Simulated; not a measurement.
# Timings for Si2N2H5F: LDA, CCSD(T) and more

Si2N2H5F has 10 atoms, and is taken here as neutral and with spin multiplicity 1. A run at the CCSD(T)/def2-TZVPP level (247 basis functions) finished in 2.1 min, on 4 threads of an Arm Neoverse V1.

Neighbour distances: Si–F 1.63 Å, Si–N 1.71 to 1.76 Å, Si–H 1.48 Å, N–H 1.01 Å. Single points, run with an electronic-structure code. Each run used 4 threads of an Arm Neoverse V1.

| Method | Basis | Energy (hartree) | Correlation energy (hartree) | HOMO–LUMO gap (eV) | Dipole (D) | Wall time | Notes |
| --- | --- | --- | --- | --- | --- | --- | --- |
| LDA | def2-TZVPP (247 functions) | −787.71824 | – | 3.62 | – | 1.2 s |  |
| revPBE-D4 | def2-TZVPP (247 functions) | −791.40798 | – | 3.68 | – | 1.9 s |  |
| B97M-V | def2-TZVPP (247 functions) | −791.37911 | – | 4.12 | – | 8.0 s |  |
| r²SCAN-D4 | def2-TZVPP (247 functions) | −791.42689 | – | 4.00 | 1.89 | 4.6 s | also forces |
| HSE06-D4 | def2-TZVPP (247 functions) | −791.09504 | – | 4.88 | – | 3.4 s |  |
| PBE0-D4 | def2-TZVPP (247 functions) | −791.11826 | – | 5.66 | – | 2.9 s |  |
| r²SCANh-D4 | def2-TZVPP (247 functions) | −791.41219 | – | 4.75 | – | 4.8 s |  |
| PBE-QIDH | def2-TZVPP (247 functions) | −790.91638 | – | – | – | 5.5 s | 13 frozen orbitals |
| MP2 | def2-QZVPP (461 functions) | −790.36244 | −0.96808 | – | – | 21 s | 13 frozen orbitals |
| RPA@PBE | def2-TZVPP (247 functions) | −790.75086 | −1.45135 | – | – | 5.5 s | 13 frozen orbitals |
| CCSD(T) | def2-TZVPP (247 functions) | −790.33162 | −0.96620 | – | – | 2.1 min | 13 frozen orbitals |

On like hardware and at like settings, PBE-QIDH/def2-TZVPP took about 4.4 times as long as LDA/def2-TZVPP, RPA@PBE/def2-TZVPP about 4.4 times and CCSD(T)/def2-TZVPP about 100 times. No ratio to LDA/def2-TZVPP is drawn for r²SCAN-D4/def2-TZVPP or MP2/def2-QZVPP, since the runs differ in settings.

The CCSD(T)/def2-TZVPP run was launched with `dft run in.yaml --threads 4 --pin off --events-out ev --progress --plain --max-ram 10444MiB`.

Times are wall-clock times, each measured once on a shared host, where other jobs can slow it. The times of the program are those of a development build of December 2026. Unless noted, its times include a search for a lower state from other starts. Results belong to these settings; their convergence is not shown here.
